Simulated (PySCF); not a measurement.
Ge2H6O2: results and run times by method

Ge2H6O2 has 10 atoms, and is taken here with a charge of +1 and with spin multiplicity 2. A run at the B2PLYP/6-31G* level (104 basis functions) needed 1.7 min in PySCF, on 1 thread of an Arm Neoverse V1. Every run below took under five minutes.

Neighbour distances: Ge–Ge 2.44 Å, Ge–O 1.79 Å, Ge–H 1.53 to 1.55 Å, O–H 0.96 Å. Single points, computed with PySCF 2.14.0. Settings: unrestricted. Each run used 1 thread of an Arm Neoverse V1.

Method  Basis                   Energy (hartree)  Wall time  Notes
BLYP    6-31G* (104 functions)  −4307.25341       2.1 min
PBE     6-31G* (104 functions)  −4306.38190       85 s
TPSS    6-31G* (104 functions)  −4307.14366       2.7 min
r²SCAN  6-31G* (104 functions)  −4307.06532       2.7 min
HF      3-21G (74 functions)    −4282.73669       2.2 s
B3LYP   6-31G* (104 functions)  −4307.25727       84 s
BHLYP   6-31G* (104 functions)  −4307.02776       98 s
PBE0    6-31G* (104 functions)  −4306.47655       83 s
B2PLYP  6-31G* (104 functions)  −4306.27395       1.7 min    20 frozen orbitals

On like hardware and at like settings, r²SCAN/6-31G* took about 1.9 times as long as PBE/6-31G*, PBE0/6-31G* about as long and B2PLYP/6-31G* about 1.2 times.

The B2PLYP/6-31G* run was launched with:
    OMP_NUM_THREADS=1 python calc.py

Times are wall-clock times, each measured once on a shared host, where other jobs can slow it. Results belong to these settings; their convergence is not shown here.
